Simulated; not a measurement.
# CH4BeSe: results and run times by method

CH4BeSe has 7 atoms, and is taken here as neutral and with spin multiplicity 1. A run at the r²SCAN-D4/def2-SVP level (75 basis functions) finished in 1.2 s, on 2 threads of an Intel Xeon Platinum 8488C (Sapphire Rapids). Every run below took under ten seconds.

Neighbour distances: C–Se 1.67 Å, Be–Se 2.26 Å, Be–C 2.04 Å, Be–H 1.30 Å. No bond of normal length joins CH2BeSe, H and H, which come within 0.79 Å. Single points, run with an electronic-structure code. Hardware for each run: 2 threads of an Intel Xeon Platinum 8488C (Sapphire Rapids).
- r²SCAN-D4 (def2-SVP, 75 functions; no search from other starts): 1.2 s; energy −2456.23913 hartree
- HF (STO-3G, 32 functions): 0.14 s; energy −2427.50757 hartree

No ratio is drawn from the two times, since the runs differ in settings.

The r²SCAN-D4/def2-SVP run was launched with `dft run input.yaml --threads 2 --pin off --max-ram 4350MiB --events-out events.jsonl --progress --plain --runs-dir runs`.

Times are wall-clock times, each measured once on a shared host, where other jobs can slow it. The program was a development build of December 2026, and later builds may differ in speed. Unless noted, its times include a search for a lower state from other starts. Results belong to these settings; their convergence is not shown here.
